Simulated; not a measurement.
# NbTe2 at 3 levels of theory: results, times and hardware

The system is a crystal of composition NbTe2. A relaxation of cell and atoms at the r²SCAN level (9 atoms, 10×10×4 k mesh) finished in 1.8 min, on 8 threads of an AMD EPYC 9R45 (Zen 5). Every run below took under five minutes.

Starting cell: 9 atoms, space group C2/m, edges of 7.414, 7.414 and 9.217 Å, angles of 108.9°, 108.9° and 28.1°, 25.03 Å³ per atom. Relaxations of cell and atoms, run with an electronic-structure code. Settings: a 10×10×4 k mesh; no spin polarisation. Each one ran with 8 threads of an AMD EPYC 9R45 (Zen 5).
- PBE (plane waves to 420 eV with PAW): 67 s; relaxed volume 27.59 Å³/atom, no gap
- PBEsol (plane waves to 420 eV with PAW): 52 s; relaxed volume 25.35 Å³/atom, no gap
- r²SCAN (plane waves to 500 eV with PAW): 1.8 min; relaxed volume 27.67 Å³/atom, no gap

No ratio to PBE is drawn for r²SCAN, since the runs differ in settings.

The r²SCAN run was launched with `dft run input.yaml --threads 8 --pin off --max-ram 22528MiB --backend cpu --events-out ev --progress --plain --runs-dir out`.

Each time is the wall time of a single run on a shared host, where other jobs can slow it. The program was a development build of December 2026, and later builds may differ in speed. Results belong to these settings; their convergence is not shown here.
